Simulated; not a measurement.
# MoOCl2F2: results and run times by method

MoOCl2F2 (SMILES [O]=[Mo]([F])([F])([Cl])[Cl]) has 6 atoms, and is taken here as neutral and with spin multiplicity 3, which need not be its ground state. A run at the MP2/def2-SVP level (109 basis functions) took 81 s, on 1 thread of an Arm Neoverse V1. Every run below took under five minutes.

Neighbour distances: Mo–Cl 2.26 Å, Mo–F 1.84 Å, Mo–O 1.64 Å. Single points, computed with an electronic-structure code. Settings: def2-SVP (109 functions); unrestricted; core potential. Hardware for each run: 1 thread of an Arm Neoverse V1.

| Method | Energy (hartree) | Correlation energy (hartree) | Wall time | Notes |
| --- | --- | --- | --- | --- |
| BLYP | −1263.09768 | – | 46 s |  |
| SVWN5 | −1258.29778 | – | 22 s |  |
| HF | −1259.78723 | – | 83 s |  |
| MP2 | −1260.99878 | −1.21155 | 81 s | 13 frozen orbitals |

No ratio to BLYP is drawn for MP2, because of searches for a lower state.

Neighbour distances: Mo–Cl 2.26 Å, Mo–F 1.84 Å, Mo–O 1.64 Å. Single point, run with an electronic-structure code. Settings: ANO-RCC-VTZP (226 functions); unrestricted. r²SCANh-D3(BJ)-ATM took 91 s on 4 threads of an Arm Neoverse V1. Result: energy −5246.89363 hartree.

The MP2/def2-SVP run was launched with `dft run input.yaml --threads 1 --pin off --max-ram 2610MiB --events-out events.jsonl --progress --plain --runs-dir runs`.

Times are wall-clock times, each measured once on a host shared with other jobs, which makes it rough. The times of the program are those of a development build of December 2026. Unless noted, its times include a search for a lower state from other starts. The results hold for the settings shown, and need not be converged.
